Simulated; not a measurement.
# AlSOF: results and run times by method

AlSOF has 4 atoms, and is taken here with a charge of −1 and with spin multiplicity 2. A run at the r²SCAN-D4/def2-SVPD level (97 basis functions) took 3.3 s, on 2 threads of an Intel Xeon Platinum 8259CL (Cascade Lake).

Neighbour distances: Al–S 2.10 Å, Al–O 1.59 Å. No bond of normal length joins AlSO and F, which come within 2.06 Å. Single points, run with an electronic-structure code. Settings: unrestricted. Hardware for each run: 2 threads of an Intel Xeon Platinum 8259CL (Cascade Lake).

| Method | Basis | Energy (hartree) | Wall time | Notes |
| --- | --- | --- | --- | --- |
| r²SCAN-D4 | def2-SVPD (97 functions) | −815.28967 | 3.3 s | no search from other starts |
| HF | STO-3G (28 functions) | −803.80169 | 0.87 s |  |

No ratio is drawn from the two times, since the runs differ in settings.

The r²SCAN-D4/def2-SVPD run was launched with `dft run input.yaml --threads 2 --pin off --max-ram 4350MiB --events-out events.jsonl --progress --plain --runs-dir runs`.

Each time is the wall time of a single run on a shared host, where other jobs can slow it. The program was a development build of December 2026, and later builds may differ in speed. Unless noted, its times include a search for a lower state from other starts. The results hold for the settings shown, and need not be converged.
